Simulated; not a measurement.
# Timings for GeHCl2F: BLYP and B3LYP

GeHCl2F has 5 atoms, and is taken here as neutral and with spin multiplicity 1. A geometry optimisation at the B3LYP/def2-SVP level (87 basis functions) needed 16 s, on 2 threads of an Arm Neoverse V2.

Neighbour distances at the start: Ge–Cl 2.21 Å, F–H 0.93 Å. No bond of normal length joins GeCl2 and HF, which come within 2.75 Å. Geometry optimisation, run with an electronic-structure code. Settings: def2-SVP (87 functions). B3LYP took 16 s on 2 threads of an Arm Neoverse V2. Result: energy −3097.37532 hartree, dipole 4.44 D.

Neighbour distances at the start: Ge–Cl 2.24 Å, F–H 0.94 Å. No bond of normal length joins GeCl2 and HF, which come within 2.76 Å. Geometry optimisation, run with an electronic-structure code. Settings: def2-mTZVP (102 functions). BLYP-D4 took 10 s on 4 threads of an Arm Neoverse V2. Result: energy −3098.05835 hartree, dipole 4.84 D.

The B3LYP/def2-SVP run was launched with `dft run input.yaml --threads 2 --pin off --max-ram 3072MiB --backend cpu --events-out ev --progress --plain --runs-dir out`.

Times are wall-clock times, each measured once on a host shared with other jobs, which makes it rough. The times of the program are those of a development build of December 2026. Unless noted, its times include a search for a lower state from other starts. The results hold for the settings shown, and need not be converged.
